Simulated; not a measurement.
# How long does CCSD(T) take for C2H3GaO2?

C2H3GaO2 (SMILES OC#C[O][GaH2]) has 8 atoms, and is taken here as neutral and with spin multiplicity 1. A run at the CCSD(T)/def2-TZVPP level (214 basis functions) took 2.1 min, on 4 threads of an Arm Neoverse V2. Every run below took under five minutes.

Neighbour distances include: Ga–O 1.82 Å, C–O 1.30 to 1.32 Å, C–C 1.20 Å, Ga–H 1.55 Å. Single points, run with an electronic-structure code. Hardware for each run: 4 threads of an Arm Neoverse V2.

| Method | Basis | Energy (hartree) | Correlation energy (hartree) | HOMO–LUMO gap (eV) | Dipole (D) | Wall time | Notes |
| --- | --- | --- | --- | --- | --- | --- | --- |
| LDA | def2-TZVPP (214 functions) | −2148.51411 | – | 2.35 | – | 1.0 s |  |
| BLYP-D4 | def2-TZVPP (214 functions) | −2153.35727 | – | 2.31 | – | 1.8 s |  |
| B97M-V | def2-TZVPP (214 functions) | −2152.90396 | – | 2.65 | – | 7.0 s |  |
| r²SCAN-D4 | def2-TZVPP (214 functions) | −2153.18730 | – | 2.83 | 2.02 | 3.9 s | also forces |
| HSE06-D4 | def2-TZVPP (214 functions) | −2152.80229 | – | 3.61 | – | 2.7 s |  |
| LC-ωPBE | def2-TZVPP (214 functions) | −2152.91705 | – | 9.14 | – | 2.1 s |  |
| PBE0-D4 | def2-TZVPP (214 functions) | −2152.81384 | – | 4.37 | – | 2.6 s |  |
| PBE-QIDH | def2-TZVPP (214 functions) | −2152.43430 | – | – | – | 4.6 s | 13 frozen orbitals |
| MP2 | def2-QZVPP (407 functions) | −2151.80702 | −1.29613 | – | – | 17 s | 13 frozen orbitals |
| RPA@PBE | def2-TZVPP (214 functions) | −2151.90898 | −1.52856 | – | – | 4.4 s | 13 frozen orbitals |
| CCSD(T) | def2-TZVPP (214 functions) | −2151.50248 | −1.04261 | – | – | 2.1 min | 13 frozen orbitals |

With matching settings and hardware, PBE-QIDH/def2-TZVPP took about 4.6 times as long as LDA/def2-TZVPP, RPA@PBE/def2-TZVPP about 4.4 times and CCSD(T)/def2-TZVPP about 130 times. No ratio to LDA/def2-TZVPP is drawn for r²SCAN-D4/def2-TZVPP or MP2/def2-QZVPP, since the runs differ in settings.

The CCSD(T)/def2-TZVPP run was launched with `dft run in.yaml --threads 4 --pin off --events-out ev --progress --plain --max-ram 10444MiB`.

Times are wall-clock times, each measured once on a shared host, where other jobs can slow it. The times of the program are those of a development build of December 2026. Unless noted, its times include a search for a lower state from other starts. Results belong to these settings; their convergence is not shown here.
